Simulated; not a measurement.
# Timings for C2H8GaN: BLYP, CCSD(T) and more

C2H8GaN has 12 atoms, and is taken here as neutral and with spin multiplicity 1. A run at the CCSD(T)/def2-TZVPP level (253 basis functions) finished in 2.2 min, on 4 threads of an AMD EPYC 7B13 (Zen 3).

Neighbour distances include: Ga–N 2.19 Å, Ga–C 2.02 Å, C–N 1.49 Å, C–C 1.52 Å. Single points, run with an electronic-structure code. Hardware for each run: 4 threads of an AMD EPYC 7B13 (Zen 3).

| Method | Basis | Energy (hartree) | Correlation energy (hartree) | HOMO–LUMO gap (eV) | Dipole (D) | Wall time | Notes |
| --- | --- | --- | --- | --- | --- | --- | --- |
| BLYP-D4 | def2-TZVPP (253 functions) | −2060.68687 | – | 4.85 | – | 1.7 s |  |
| revPBE-D4 | def2-TZVPP (253 functions) | −2060.51758 | – | 4.99 | – | 1.7 s |  |
| B97M-V | def2-TZVPP (253 functions) | −2060.30240 | – | 5.42 | – | 7.0 s |  |
| r²SCAN-D4 | def2-TZVPP (253 functions) | −2060.58463 | – | 5.69 | 3.78 | 3.9 s | also forces |
| HSE06-D4 | def2-TZVPP (253 functions) | −2060.25580 | – | 6.17 | – | 3.0 s |  |
| LC-ωPBE | def2-TZVPP (253 functions) | −2060.35101 | – | 11.66 | – | 2.4 s |  |
| PBE0-D4 | def2-TZVPP (253 functions) | −2060.26534 | – | 6.93 | – | 2.7 s |  |
| B2PLYP | def2-TZVPP (253 functions) | −2060.18512 | – | – | – | 4.9 s | 12 frozen orbitals |
| MP2 | def2-QZVPP (500 functions) | −2059.27178 | −1.09597 | – | – | 21 s | 12 frozen orbitals |
| RPA@PBE | def2-TZVPP (253 functions) | −2059.39882 | −1.32974 | – | – | 4.4 s | 12 frozen orbitals |
| CCSD(T) | def2-TZVPP (253 functions) | −2059.00741 | −0.87810 | – | – | 2.2 min | 12 frozen orbitals |

On like hardware and at like settings, B2PLYP/def2-TZVPP took about 2.9 times as long as BLYP-D4/def2-TZVPP, RPA@PBE/def2-TZVPP about 2.5 times and CCSD(T)/def2-TZVPP about 76 times. No ratio to BLYP-D4/def2-TZVPP is drawn for r²SCAN-D4/def2-TZVPP or MP2/def2-QZVPP, since the runs differ in settings.

The CCSD(T)/def2-TZVPP run was launched with `dft run in.yaml --threads 4 --pin off --events-out ev --progress --plain --max-ram 10444MiB`.

Times are wall-clock times, each measured once on a host shared with other jobs, which makes it rough. The program was a development build of December 2026, and later builds may differ in speed. Unless noted, its times include a search for a lower state from other starts. Results belong to these settings; their convergence is not shown here.
